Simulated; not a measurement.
# C2H3BN at 6 levels of theory: results, times and hardware

C2H3BN has 7 atoms, and is taken here as neutral and with spin multiplicity 2. A run at the CCSD(T)/def2-TZVPP level (166 basis functions) needed 2.2 min, on 2 threads of an Arm Neoverse V1. Every run below took under five minutes.

Neighbour distances include: C–C 1.21 Å, B–N 1.37 Å, B–C 1.48 Å, N–H 1.01 Å. Single points, run with an electronic-structure code. Settings: def2-TZVPP (166 functions); unrestricted. Each run used 2 threads of an Arm Neoverse V1.
- PBE-D4: 2.8 s; energy −157.39134 hartree
- r²SCAN-D4: 6.5 s; energy −157.50481 hartree
- B3LYP-D4: 3.7 s; energy −157.61305 hartree
- PBE0-D4: 3.9 s; energy −157.40139 hartree
- ωB97M-V: 14 s; energy −157.52990 hartree
- CCSD(T) (4 frozen orbitals): 2.2 min; energy −157.24465 hartree, correlation energy −0.62984 hartree

No ratio to PBE-D4 is drawn for the higher levels, because of different settings or searches for a lower state.

The CCSD(T) run was launched with `dft run in.yaml --threads 2 --pin off --events-out ev --progress --plain --max-ram 4352MiB`.

Times are wall-clock times, each measured once on a host shared with other jobs, which makes it rough. The times of the program are those of a development build of December 2026. Unless noted, its times include a search for a lower state from other starts. The results hold for the settings shown, and need not be converged.
